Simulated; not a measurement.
What PBE and PBE0 cost for Ge3O6

Ge3O6 has 9 atoms, and is taken here as neutral and with spin multiplicity 1. A run at the PBE0-D4/def2-TZVP level (330 basis functions) finished in 18 s, on 4 threads of an Arm Neoverse V2, building on an earlier run.

Neighbour distances: Ge–Ge 2.85 Å, Ge–O 1.64 to 2.14 Å, O–O 1.53 Å. Single points, run with an electronic-structure code. Settings: def2-TZVP (330 functions); no search from other starts; started from an earlier run. Each run used 4 threads of an Arm Neoverse V2.

Method     Energy (hartree)  HOMO–LUMO gap (eV)  Dipole (D)  Wall time  Notes
PBE-D4     −6681.21302       2.10                6.05        8.0 s      also forces
r²SCAN-D4  −6682.33830       2.49                –           13 s
PBE0-D4    −6681.30438       4.45                –           18 s

No ratio to PBE-D4 is drawn for r²SCAN-D4 or PBE0-D4, since the runs differ in settings.

The PBE0-D4 run was launched with:
    dft run in.yaml --threads 4 --pin off --events-out ev --progress --plain --max-ram 6963MiB

Times are wall-clock times, each measured once on a host shared with other jobs, which makes it rough. The times of the program are those of a development build of December 2026. The results hold for the settings shown, and need not be converged.
